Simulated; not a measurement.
# How long does r²SCAN take for Si4H6O?

Si4H6O has 11 atoms, and is taken here as neutral and with spin multiplicity 1. A run at the r²SCAN-D4/def2-SVP level (116 basis functions) finished in 1.4 s, on 2 threads of an Intel Xeon 6975P-C (Granite Rapids). Every run below took under ten seconds.

Neighbour distances: Si–Si 2.24 to 2.31 Å, Si–O 1.51 Å, Si–H 1.47 to 1.52 Å. No bond of normal length joins Si3H4O and SiH2, which come within 2.92 Å. Single points, run with an electronic-structure code. Each run used 2 threads of an Intel Xeon 6975P-C (Granite Rapids).

| Method | Basis | Energy (hartree) | HOMO–LUMO gap (eV) | Wall time | Notes |
| --- | --- | --- | --- | --- | --- |
| r²SCAN-D4 | def2-SVP (116 functions) | −1236.09218 | 1.61 | 1.4 s | no search from other starts |
| HF | STO-3G (47 functions) | −1219.52499 | – | 0.18 s |  |

No cost ratio is given, since the runs differ in settings.

The r²SCAN-D4/def2-SVP run was launched with `dft run input.yaml --threads 2 --pin off --max-ram 4350MiB --events-out events.jsonl --progress --plain --runs-dir runs`.

Times are wall-clock times, each measured once on a host shared with other jobs, which makes it rough. The times of the program are those of a development build of December 2026. Unless noted, its times include a search for a lower state from other starts. Results belong to these settings; their convergence is not shown here.
